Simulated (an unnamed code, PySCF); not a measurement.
# C2H9FSSi2: results and run times by method

C2H9FSSi2 (SMILES C[SiH](F)SC[SiH3]) has 15 atoms, and is taken here as neutral and with spin multiplicity 1. A run at the CCSD(T)/def2-SVP level (141 basis functions) finished in 20 s in the unnamed code, on 4 threads of an Arm Neoverse V1.

Neighbour distances include: Si–S 2.14 Å, Si–F 1.65 Å, C–S 1.86 Å, Si–C 1.87 to 1.90 Å. Single points, run with the unnamed code. Hardware for each run: 4 threads of an Arm Neoverse V1.

| Method | Basis | Energy (hartree) | Correlation energy (hartree) | Wall time | Notes |
| --- | --- | --- | --- | --- | --- |
| MP2 | def2-TZVPP (345 functions) | −1157.05289 | −1.02942 | 9.3 s | 18 frozen orbitals |
| CCSD(T) | def2-SVP (141 functions) | −1156.36018 | −0.90248 | 20 s | 18 frozen orbitals |

No ratio is drawn from the two times, since the runs differ in settings.

Another geometry was used too. Neighbour distances include: Si–S 2.14 Å, Si–F 1.62 Å, C–S 1.83 Å, Si–C 1.88 to 1.90 Å. NMR calculation with field gradients, computed with PySCF 2.14.0 (with in-house routines). Settings: pcSseg-1 (168 functions); density fitting; PBE0. Result: mean C shielding 183.4 ppm, mean H shielding 29.10 ppm, HOMO–LUMO gap 6.75 eV.

Neighbour distances include: Si–S 2.14 Å, Si–F 1.62 Å, C–S 1.83 Å, Si–C 1.88 to 1.90 Å. Single point, computed with the unnamed code. Settings: def2-SVP (141 functions); no search from other starts. r²SCAN-D4 took 2.1 s on 4 threads of an Arm Neoverse V1. Result: energy −1158.12166 hartree.

The CCSD(T)/def2-SVP run was launched with `dft run input.yaml --threads 4 --pin off --max-ram 7830MiB --events-out events.jsonl --progress --plain --runs-dir runs`.

Times are wall-clock times, each measured once on a host shared with other jobs, which makes it rough. The unnamed code was a development build of December 2026, and later builds may differ in speed. Unless noted, its times include a search for a lower state from other starts. The results hold for the settings shown, and need not be converged.
